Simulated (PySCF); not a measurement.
# Timings for C5H4BrNO: ωB97X and PBE0

C5H4BrNO (SMILES [O-][n+]1ccc(Br)cc1) has 12 atoms, and is taken here as neutral and with spin multiplicity 1. A TDDFT calculation at the PBE0/def2-SVPD level (216 basis functions) took 45 s in PySCF, on 1 thread of an Arm Neoverse V2. Every run below took under a minute.

Neighbour distances include: C–Br 1.90 Å, N–O 1.25 Å, C–N 1.36 Å, C–C 1.37 to 1.39 Å. TDDFT calculation with polarisability, computed with PySCF 2.14.0 (with in-house routines). Settings: def2-SVPD (216 functions); density fitting. PBE0 (6 singlets and 2 triplets) took 45 s on 1 thread of an Arm Neoverse V2. Result: lowest singlet excitation 4.17 eV, HOMO–LUMO gap 4.95 eV.

Another geometry was used too. Neighbour distances include: C–Br 1.83 Å, N–O 1.26 Å, C–N 1.38 Å, C–C 1.37 to 1.41 Å. Single point, run with PySCF 2.14.0 (with in-house routines). Settings: ma-def2-TZVP (321 functions); density fitting. ωB97X-D3(BJ) took 25 s on 1 thread of an AMD EPYC 9R14 (Zen 4). Result: energy −2897.14572 hartree, HOMO–LUMO gap 8.58 eV, dipole 2.83 D.

Each time is the wall time of a single run on a host shared with other jobs, which makes it rough. The results hold for the settings shown, and need not be converged.
